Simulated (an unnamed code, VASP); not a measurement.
GeSi at 9 levels of theory: results, times and hardware

The system is a crystal of composition GeSi. A run at the G₀W₀+BSE@PBE level (4 atoms, 4×4×2 k mesh) took 6.3 min in VASP, with 1 MPI rank on an Intel Xeon Platinum 8488C (Sapphire Rapids).

Cell: 4 atoms, space group P6_3mc, edges of 3.904, 3.904 and 6.451 Å, angles of 90°, 90° and 120°, 21.29 Å³ per atom. Single points, computed with VASP 6.6.1. Settings: no spin polarisation.

Method        Basis                         k mesh  Gap (eV)  Lowest direct exciton (eV)  Pressure (GPa)  Largest force (eV/Å)  Wall time  Hardware                                                 Notes
LDA           PAW (Ge_d, Si), 520 eV        8×8×4   0.36      –                           −2.0            0.003                 81 s       1 MPI rank, AMD EPYC 9R45 (Zen 5)                        also forces, stress and bands on a path
PBEsol        PAW (Ge_d, Si), 520 eV        8×8×4   0.35      –                           −0.3            0.009                 82 s       1 MPI rank, AMD EPYC 9R45 (Zen 5)                        also forces, stress and bands on a path
r²SCAN        PAW (Ge_d, Si), 520 eV        8×8×4   0.66      –                           −0.1            0.020                 6.2 min    1 MPI rank, AMD EPYC 9R45 (Zen 5)                        also forces, stress and bands on a path
PBE0          PAW (Ge_d, Si), 410 eV        6×6×4   1.65      –                           −0.3            0.005                 99 min     1 MPI rank, Intel Xeon (Emerald Rapids)                  also forces, stress and fields on a grid
G₀W₀@PBE      PAW (Ge_d_GW, Si_GW), 500 eV  4×4×2   0.86      –                           –               –                     26 min     1 MPI rank, AMD EPYC 7571                                272 bands; screening to 120 eV; PRECFOCK = Fast
evGW₀@PBE     PAW (Ge_d_GW, Si_GW), 500 eV  4×4×2   0.98      –                           –               –                     56 min     1 MPI rank, Intel Xeon Platinum 8259CL (Cascade Lake)    373 bands; screening to 150 eV; 4 iterations; PRECFOCK = Fast
evGW₀@PBEsol  PAW (Ge_d_GW, Si_GW), 500 eV  4×4×2   0.96      –                           –               –                     9.5 min    4 MPI ranks, Intel Xeon 6975P-C (Granite Rapids)         373 bands; screening to 150 eV; 4 iterations; PRECFOCK = Fast
G₀W₀+BSE@PBE  PAW (Ge_d_GW, Si_GW), 450 eV  4×4×2   0.82      0.91                        –               –                     6.3 min    1 MPI rank, Intel Xeon Platinum 8488C (Sapphire Rapids)  211 bands; screening to 100 eV; BSE over 4 filled and 6 empty bands; PRECFOCK = Fast in GW

At the same numerical settings on the same kind of machine, r²SCAN took about 4.6 times as long as LDA. No ratio to LDA is drawn for the other higher levels, since the runs differ in hardware and settings. From LDA to r²SCAN the gap goes from 0.36 to 0.66 eV. The 0.86 eV of G₀W₀@PBE is a quasiparticle gap; its starting point has 0.45 eV. The exciton of G₀W₀+BSE@PBE is to be compared with that run's direct quasiparticle gap of 1.04 eV. The time of PBE0 includes a first step with PBE, which took 16 s. Of the 6.3 min for G₀W₀+BSE@PBE, the GW step itself took 4.5 min and the BSE step took 11 s. A busy host probably lengthened the run of G₀W₀@PBE.

The starting cell is the same as above. Relaxations of cell and atoms, run with the unnamed code. Settings: no spin polarisation.

Method  Basis        k mesh   Relaxed volume (Å³/atom)  Gap (eV)  Hardware                                                Notes
PBE     PAW, 420 eV  8×8×4    21.91                     0.38      2 threads, Arm Neoverse V2
r²SCAN  PAW, 500 eV  12×12×4  21.30                     0.66      1 thread, Intel Xeon at 2.5 GHz (Skylake/Cascade Lake)  also fields on a grid
PBE0    PAW, 420 eV  6×6×4    21.32                     1.62      1 × NVIDIA H100 + 2 threads, AMD EPYC 7R13 (Zen 3)

No ratio to PBE is drawn for r²SCAN or PBE0, since the runs differ in hardware and settings.

Each step of the G₀W₀+BSE@PBE run was launched with:
    mpirun -np 1 vasp_std > vasp.out

Times are wall-clock times, each measured once on a host shared with other jobs, which makes it rough. Gaps are read on the k mesh, which can miss the band edges. Results belong to these settings; their convergence is not shown here.
